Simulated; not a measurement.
# Timings for C5H5FP2: HF and r²SCAN

C5H5FP2 (SMILES Cc1cpc(F)pc1) has 13 atoms, and is taken here as neutral and with spin multiplicity 1. A run at the r²SCAN-D4/def2-SVP level (145 basis functions) took 2.2 s, on 4 threads of an Arm Neoverse V1. Every run below took under ten seconds.

Neighbour distances: C–P 1.73 to 1.74 Å, C–F 1.36 Å, C–C 1.39 to 1.50 Å, C–H 1.08 to 1.09 Å. Single points, run with an electronic-structure code. Each run used 4 threads of an Arm Neoverse V1.
- r²SCAN-D4 (def2-SVP, 145 functions; no search from other starts): 2.2 s; energy −975.41995 hartree
- HF (STO-3G, 53 functions): 0.24 s; energy −961.75971 hartree

No ratio is drawn from the two times, since the runs differ in settings.

The r²SCAN-D4/def2-SVP run was launched with `dft run input.yaml --threads 4 --pin off --max-ram 7830MiB --events-out events.jsonl --progress --plain --runs-dir runs`.

Each time is the wall time of a single run on a host shared with other jobs, which makes it rough. The times of the program are those of a development build of December 2026. Unless noted, its times include a search for a lower state from other starts. The results hold for the settings shown, and need not be converged.
